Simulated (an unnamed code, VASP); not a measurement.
Cs9Sn8I23 at 3 levels of theory: results, times and hardware

The system is a supercell of composition Cs9Sn8I23. A run at the HSE06 level (40 atoms, 1×1×1 shifted k mesh) took 26 s in the unnamed code, on one NVIDIA GB200 GPU and 8 threads of an Arm Neoverse V2.

Cell: 40 atoms, edges of 12.314 Å, angles of 90°, 46.69 Å³ per atom. Single points with forces, populations and analysis of states, computed with the unnamed code. Settings: a 1×1×1 shifted k mesh; no spin polarisation; symmetry off. Each run used one NVIDIA GB200 GPU and 8 threads of an Arm Neoverse V2.

Method  Basis        Gap (eV)  Largest force (eV/Å)  Wall time
r²SCAN  PAW, 500 eV  0.45      0.113                 4.8 s
HSE06   PAW, 420 eV  –         0.083                 26 s

No ratio is drawn from the two times, since the runs differ in settings. At one k point in this cell, the results of HSE06 may be off.

The cell is the same as above. Single points with forces and stress, computed with VASP 6.6.1. Settings: a 1×1×1 shifted k mesh; no spin polarisation; symmetry off. Each one ran with 1 MPI rank on an Intel Xeon 6975P-C (Granite Rapids).

Method  Basis                         Pressure (GPa)  Largest force (eV/Å)
PBEsol  PAW (Cs_sv, I, Sn_d), 400 eV  −0.2            0.030
r²SCAN  PAW (Cs_sv, I, Sn_d), 440 eV  0.6             0.114

The HSE06 run was launched with:
    dft run in.yaml --threads 8 --pin off --max-ram 118750MiB --runs-dir r --events-out ev --progress --plain --backend cuda --devices 0, --max-vram 170GiB

Times are wall-clock times, each measured once on a host shared with other jobs, which makes it rough. Other jobs may have used the GPU too. The times of the unnamed code are those of a development build of December 2026. Gaps lie between the cell's highest filled and lowest empty level on the k mesh. Results belong to these settings; their convergence is not shown here.
